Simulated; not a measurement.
How long does r²SCAN take for CH4NTe?

CH4NTe (SMILES C[NH+]=[Te]) has 7 atoms, and is taken here with a charge of +1 and with spin multiplicity 1. A run at the r²SCAN-D4/def2-SVP level (74 basis functions) needed 2.4 s, on 2 threads of an Intel Xeon at 2.5 GHz (Skylake/Cascade Lake). Every run below took under ten seconds.

Neighbour distances: N–Te 1.92 Å, C–N 1.42 Å, N–H 1.03 Å, C–H 1.09 to 1.10 Å. Single points, computed with an electronic-structure code. Hardware for each run: 2 threads of an Intel Xeon at 2.5 GHz (Skylake/Cascade Lake).

Method     Basis                    Energy (hartree)  Wall time  Notes
r²SCAN-D4  def2-SVP (74 functions)  −362.93279        2.4 s      no search from other starts; core potential
HF         STO-3G (41 functions)    −6640.36508       1.0 s

No cost ratio is given, since the runs differ in settings.

The r²SCAN-D4/def2-SVP run was launched with:
    dft run input.yaml --threads 2 --pin off --max-ram 4350MiB --events-out events.jsonl --progress --plain --runs-dir runs

Each time is the wall time of a single run on a host shared with other jobs, which makes it rough. The program was a development build of December 2026, and later builds may differ in speed. Unless noted, its times include a search for a lower state from other starts. Results belong to these settings; their convergence is not shown here.
